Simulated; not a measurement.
# Timings for C9H12F3Os: r²SCAN and PBE0

C9H12F3Os (SMILES C=C[C](F)(F)[Os-]([F])([CH]=C)([CH]=C)[CH]=C) has 25 atoms, and is taken here with a charge of −1 and with spin multiplicity 1. A run at the PBE0-D4/def2-TZVPPD level (716 basis functions) took 15 s, on 8 threads of an Intel Xeon 6975P-C (Granite Rapids).

Neighbour distances include: Os–F 2.05 Å, Os–C 1.95 to 2.12 Å, C–F 1.41 to 1.42 Å, C–C 1.34 to 1.49 Å. Single point, computed with an electronic-structure code. Settings: def2-TZVPPD (716 functions); core potential. PBE0-D4 took 15 s on 8 threads of an Intel Xeon 6975P-C (Granite Rapids). Result: energy −739.94646 hartree.

Another geometry was used too. Neighbour distances include: Os–F 2.00 Å, Os–C 2.01 to 2.11 Å, C–F 1.40 to 1.41 Å, C–C 1.32 to 1.49 Å. Single point, computed with an electronic-structure code. Settings: def2-SVPD (380 functions); no search from other starts; core potential. r²SCAN-D4 took 3.9 s on 8 threads of an Intel Xeon 6975P-C (Granite Rapids). Result: energy −739.63598 hartree, HOMO–LUMO gap 2.33 eV.

The PBE0-D4/def2-TZVPPD run was launched with `dft run input.yaml --threads 8 --pin off --max-ram 27840MiB --events-out events.jsonl --progress --plain --runs-dir runs`.

Times are wall-clock times, each measured once on a shared host, where other jobs can slow it. The program was a development build of December 2026, and later builds may differ in speed. Unless noted, its times include a search for a lower state from other starts. Results belong to these settings; their convergence is not shown here.
